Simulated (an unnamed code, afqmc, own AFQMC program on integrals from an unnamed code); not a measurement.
The cost of calculations on SiHCl

SiHCl has 3 atoms, and is taken here as neutral and with spin multiplicity 3, which need not be its ground state.

Neighbour distances: Cl–H 1.28 Å. No bond of normal length joins HCl and Si, which come within 2.23 Å. The geometry need not be a minimum. Single points, computed with the unnamed code.

Method         Basis                       Energy (hartree)  Correlation energy (hartree)  Wall time  Hardware                                            Notes
PBE            cc-pVDZ (41 functions)      −749.83542        –                             2.1 s      1 thread, AMD EPYC 7R13 (Zen 3)                     unrestricted
B97M-V         cc-pVDZ (41 functions)      −749.97987        –                             8.0 s      1 thread, AMD EPYC 7R13 (Zen 3)                     unrestricted
r²SCAN         cc-pVDZ (41 functions)      −750.11441        –                             5.5 s      1 thread, AMD EPYC 7R13 (Zen 3)                     unrestricted
HF             cc-pVDZ (41 functions)      −748.93074        –                             0.88 s     1 thread, AMD EPYC 7R13 (Zen 3)                     unrestricted
B3LYP          cc-pVDZ (41 functions)      −750.21106        –                             1.9 s      1 thread, AMD EPYC 7R13 (Zen 3)                     unrestricted
PBE0           cc-pVDZ (41 functions)      −749.90239        –                             1.8 s      1 thread, AMD EPYC 7R13 (Zen 3)                     unrestricted
ωB97M-V        cc-pVDZ (41 functions)      −750.12751        –                             6.0 s      1 thread, AMD EPYC 7R13 (Zen 3)                     unrestricted
B2PLYP         cc-pVDZ (41 functions)      −749.90417        –                             1.6 s      1 thread, AMD EPYC 7R13 (Zen 3)                     10 frozen orbitals; unrestricted
RPA@PBE        cc-pVDZ (41 functions)      −749.27632        −0.35858                      3.6 s      1 thread, AMD EPYC 7R13 (Zen 3)                     10 frozen orbitals; unrestricted
MRCISD+Q(4,4)  cc-pVDZ (41 functions)      −749.16622        –                             4.0 s      1 thread, AMD EPYC 7R13 (Zen 3)                     frozen core; restricted open-shell
CCSD(T)        cc-pVDZ (41 functions)      −749.16518        −0.23445                      2.6 s      1 thread, AMD EPYC 7R13 (Zen 3)                     10 frozen orbitals; unrestricted
CCSD(T)        def2-QZVPP (170 functions)  −749.30233        −0.33966                      9.5 s      1 × NVIDIA H100 + 1 thread, AMD EPYC 7R13 (Zen 3)   10 frozen orbitals; unrestricted
CCSDT(Q)       cc-pVDZ (41 functions)      −749.16619        −0.23545                      12 s       1 thread, AMD EPYC 7R13 (Zen 3)                     10 frozen orbitals; unrestricted
CCSDTQ         6-31G (28 functions)        −748.94321        −0.08493                      21 s       1 × NVIDIA H100 + 2 threads, AMD EPYC 7R13 (Zen 3)  10 frozen orbitals; unrestricted
full CI        6-31G (28 functions)        −748.94321        –                             19 s       1 × NVIDIA H100 + 2 threads, AMD EPYC 7R13 (Zen 3)  10 frozen orbitals; restricted open-shell

No ratio to PBE/cc-pVDZ is drawn for the higher levels, because of different hardware or settings or searches for a lower state. CCSDT(Q)/cc-pVDZ lies 1.01 millihartree below CCSD(T)/cc-pVDZ.

The geometry is the same as above. Single point, computed with afqmc (an in-house AFQMC program). Settings: cc-pVTZ (82 functions); unrestricted; 12 correlated electrons; integrals made beforehand; AFQMC/CISD (phaseless, with the CISD trial state; statistical error 0.16 millihartree). Result: energy −749.27019 hartree.

The AFQMC/CISD/cc-pVTZ run was launched with:
    afqmc ham --method phaseless --trial cisd --walkers 2700 --populations 20 --least-time 60 --time-step 0.005 --steps-per-block 50 --equilibration-blocks 28 --max-blocks 4000 --target-error 0.00021 --factor-cut 1e-05 --start spin_pure --seed 8471 --release-times 0.24,0.51,0.99,1.62,2.4 --release-step 0.03 --release-every 3 --taylor-order 6

Times are wall-clock times, each measured once on a host shared with other jobs, which makes it rough. Other jobs may have used the GPU too. The unnamed code was a development build of December 2026, and later builds may differ in speed. Unless noted, its times include a search for a lower state from other starts. Results belong to these settings; their convergence is not shown here.
